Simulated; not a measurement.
# CSi2: results and run times by method

CSi2 has 3 atoms, and is taken here with a charge of +1 and with spin multiplicity 2. A run at the CCSD(T)/def2-QZVPP level (197 basis functions) needed 5.6 min, on 4 threads of an Arm Neoverse V1. Every run below took under ten minutes.

Neighbour distances: Si–Si 2.29 Å, Si–C 1.76 to 1.82 Å. Single points, computed with an electronic-structure code.

| Method | Basis | Energy (hartree) | Correlation energy (hartree) | Wall time | Hardware | Notes |
| --- | --- | --- | --- | --- | --- | --- |
| PBE | cc-pVDZ (50 functions) | −616.27957 | – | 5.5 s | 1 thread, Arm Neoverse V1 | unrestricted |
| revPBE | cc-pVDZ (50 functions) | −616.49875 | – | 7.0 s | 1 thread, Arm Neoverse V1 | unrestricted |
| B97M-V | cc-pVDZ (50 functions) | −616.47118 | – | 23 s | 1 thread, Arm Neoverse V1 | unrestricted |
| r²SCAN | cc-pVDZ (50 functions) | −616.53509 | – | 9.5 s | 1 thread, Arm Neoverse V1 | unrestricted; also forces |
| HF | cc-pVDZ (50 functions) | −615.29468 | – | 3.0 s | 1 thread, Arm Neoverse V1 | unrestricted |
| B3LYP | cc-pVDZ (50 functions) | −616.64637 | – | 3.3 s | 1 thread, Arm Neoverse V1 | unrestricted |
| PBE0 | cc-pVDZ (50 functions) | −616.31961 | – | 4.5 s | 1 thread, Arm Neoverse V1 | unrestricted; also forces |
| ωB97M-V | cc-pVDZ (50 functions) | −616.57414 | – | 17 s | 1 thread, Arm Neoverse V1 | unrestricted; also forces |
| B2PLYP | cc-pVDZ (50 functions) | −616.32767 | – | 8.5 s | 1 thread, Arm Neoverse V1 | 11 frozen orbitals; unrestricted |
| MP2 | cc-pVDZ (50 functions) | −615.51449 | −0.21981 | 7.5 s | 1 thread, Arm Neoverse V1 | 11 frozen orbitals; unrestricted |
| RPA@PBE | cc-pVDZ (50 functions) | −615.71476 | −0.47365 | 8.0 s | 1 thread, Arm Neoverse V1 | 11 frozen orbitals; unrestricted |
| SC-NEVPT2(9,9) | cc-pVDZ (50 functions) | −615.53896 | – | 16 s | 1 thread, Arm Neoverse V1 | frozen core; restricted open-shell |
| CCSD(T) | cc-pVDZ (50 functions) | −615.60177 | −0.30709 | 85 s | 1 thread, Arm Neoverse V1 | no frozen orbitals; unrestricted |
| CCSD(T) | def2-TZVPP (115 functions) | −615.66254 | −0.33999 | 57 s | 1 × NVIDIA H100 + 2 threads, AMD EPYC 7R13 (Zen 3) | 11 frozen orbitals; unrestricted |
| CCSD(T) | def2-QZVPP (197 functions) | −615.69753 | −0.35675 | 5.6 min | 4 threads, Arm Neoverse V1 | 11 frozen orbitals; unrestricted |

No ratio to PBE/cc-pVDZ is drawn for the higher levels, because of different hardware or settings or searches for a lower state. ⟨S²⟩ of the unrestricted determinant reaches 1.80, against 0.75 for a pure spin state. The T1 diagnostic reaches 0.098, so coupled cluster is less dependable here than usual.

The CCSD(T)/def2-QZVPP run was launched with `dft run in.yaml --threads 4 --pin off --events-out ev --progress --plain --max-ram 9574MiB`.

Times are wall-clock times, each measured once on a shared host, where other jobs can slow it. Other jobs may have used the GPU too. The program was a development build of December 2026, and later builds may differ in speed. Unless noted, its times include a search for a lower state from other starts. Results belong to these settings; their convergence is not shown here.
